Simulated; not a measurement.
The cost of calculations on BeAl47N48

The system is a supercell of composition BeAl47N48 with a charge of −1 per cell. A relaxation of the atoms at the HSE06 level (96 atoms, 1×1×1 shifted k mesh) needed 17 s, on one NVIDIA GB200 GPU and 8 threads of an Arm Neoverse V2.

Starting cell: 96 atoms, edges of 9.341, 10.787 and 9.967 Å, angles of 90°, 10.46 Å³ per atom. Relaxation of the atoms, run with an electronic-structure code. Further output: populations and analysis of states. Settings: plane waves to 420 eV with PAW; a 1×1×1 shifted k mesh; no spin polarisation; symmetry off. HSE06 took 17 s on one NVIDIA GB200 GPU and 8 threads of an Arm Neoverse V2. Result: gap 6.36 eV.

Starting cell: 96 atoms, edges of 9.341, 10.787 and 9.967 Å, angles of 90°, 10.46 Å³ per atom. Its atoms' positions may differ from those above. Relaxation of the atoms, run with an electronic-structure code. Further output: populations. Settings: plane waves to 420 eV with PAW; a 1×1×1 shifted k mesh; no spin polarisation; symmetry off. PBEsol took 3.6 s on one NVIDIA GB200 GPU and 8 threads of an Arm Neoverse V2. Result: gap 4.88 eV.

The HSE06 run was launched with:
    dft run in.yaml --threads 8 --pin off --max-ram 118750MiB --runs-dir r --events-out ev --progress --plain --backend cuda --devices 0, --max-vram 170GiB

Times are wall-clock times, each measured once on a shared host, where other jobs can slow it. Other jobs may have used the GPU too. The program was a development build of December 2026, and later builds may differ in speed. Gaps lie between the cell's highest filled and lowest empty level on the k mesh. Results belong to these settings; their convergence is not shown here.
